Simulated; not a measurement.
# The cost of calculations on LiMn2O4

The system is a crystal of composition LiMn2O4. A run at the r²SCAN level (14 atoms, 7×7×7 k mesh) needed 2.9 min, on 1 thread of an Arm Neoverse V1, building on an earlier run. Every run below took under five minutes.

Starting cell: 14 atoms, space group Fd-3m, edges of 5.832 Å, angles of 60°, 10.02 Å³ per atom. Relaxation of cell and atoms, computed with an electronic-structure code. Further output: populations. Settings: plane waves to 420 eV with PAW; a 4×4×4 k mesh; spin-polarised. PBE took 2.2 min on 1 thread of an Arm Neoverse N1. Result: relaxed volume 9.66 Å³/atom, no gap, net moment 10.00 μB.

Another cell: 14 atoms, space group Fd-3m, edges of 5.870 Å, angles of 60°, 10.22 Å³ per atom. Single point with forces, stress, bands on a path, DOS, Bader charges, populations and fields on a grid, computed with an electronic-structure code. Settings: plane waves to 500 eV with PAW; a 7×7×7 k mesh; no spin polarisation; started from an earlier run. r²SCAN took 2.9 min on 1 thread of an Arm Neoverse V1. Result: no gap, pressure −20.6 GPa, largest force 0.998 eV/Å.

The forces show that the atoms are well away from equilibrium.

The r²SCAN run was launched with `dft run input.yaml --threads 1 --pin off --max-ram 2560MiB --backend cpu --events-out ev --progress --plain --runs-dir out`.

Times are wall-clock times, each measured once on a host shared with other jobs, which makes it rough. The program was a development build of December 2026, and later builds may differ in speed. With spin, its times can include a search for a lower state. The results hold for the settings shown, and need not be converged.
